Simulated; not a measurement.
# What HF and r²SCAN cost for LiAlGeSiH2

LiAlGeSiH2 has 6 atoms, and is taken here as neutral and with spin multiplicity 1. A run at the r²SCAN-D4/def2-SVP level (87 basis functions) finished in 1.9 s, on 2 threads of an Arm Neoverse V1. Every run below took under ten seconds.

Neighbour distances include: Ge–Si 2.27 Å, Al–Ge 2.40 Å, Al–Si 2.57 Å, Li–Si 2.51 Å. Single points, run with an electronic-structure code. Each run used 2 threads of an Arm Neoverse V1.

| Method | Basis | Energy (hartree) | Wall time | Notes |
| --- | --- | --- | --- | --- |
| r²SCAN-D4 | def2-SVP (87 functions) | −2617.13162 | 1.9 s | no search from other starts |
| HF | STO-3G (43 functions) | −2584.76663 | 0.36 s |  |

No ratio is drawn from the two times, since the runs differ in settings.

The r²SCAN-D4/def2-SVP run was launched with `dft run input.yaml --threads 2 --pin off --max-ram 4350MiB --events-out events.jsonl --progress --plain --runs-dir runs`.

Each time is the wall time of a single run on a shared host, where other jobs can slow it. The program was a development build of December 2026, and later builds may differ in speed. Unless noted, its times include a search for a lower state from other starts. The results hold for the settings shown, and need not be converged.
